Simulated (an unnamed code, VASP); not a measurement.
# What PBE and r²SCAN cost for Cr3Al

The system is a crystal of composition Cr3Al. A run at the r²SCAN level (4 atoms, 9×9×9 k mesh) finished in 2.7 min in VASP, with 1 MPI rank on an AMD EPYC 9R14 (Zen 4).

Starting cell: 4 atoms, space group Pm-3m, edges of 3.661 Å, angles of 90°, 12.27 Å³ per atom. Relaxation of cell and atoms, computed with the unnamed code. Settings: plane waves to 420 eV with PAW; a 12×12×12 k mesh; no spin polarisation; PBE. Result: relaxed volume 12.40 Å³/atom, no gap.

Another cell: 4 atoms, space group Pm-3m, edges of 3.658 Å, angles of 90°, 12.24 Å³ per atom. Single point with fields on a grid, run with VASP 6.6.1. Settings: plane waves to 550 eV with PAW (Al, Cr_pv); a 9×9×9 k mesh; no spin polarisation. r²SCAN took 2.7 min with 1 MPI rank on an AMD EPYC 9R14 (Zen 4). Result: no gap, pressure −0.7 GPa.

The time of r²SCAN includes a first step with PBE, which took 31 s.

Each step of the r²SCAN run was launched with `mpirun -np 1 vasp_std > vasp.out`.

Times are wall-clock times, each measured once on a shared host, where other jobs can slow it. The results hold for the settings shown, and need not be converged.
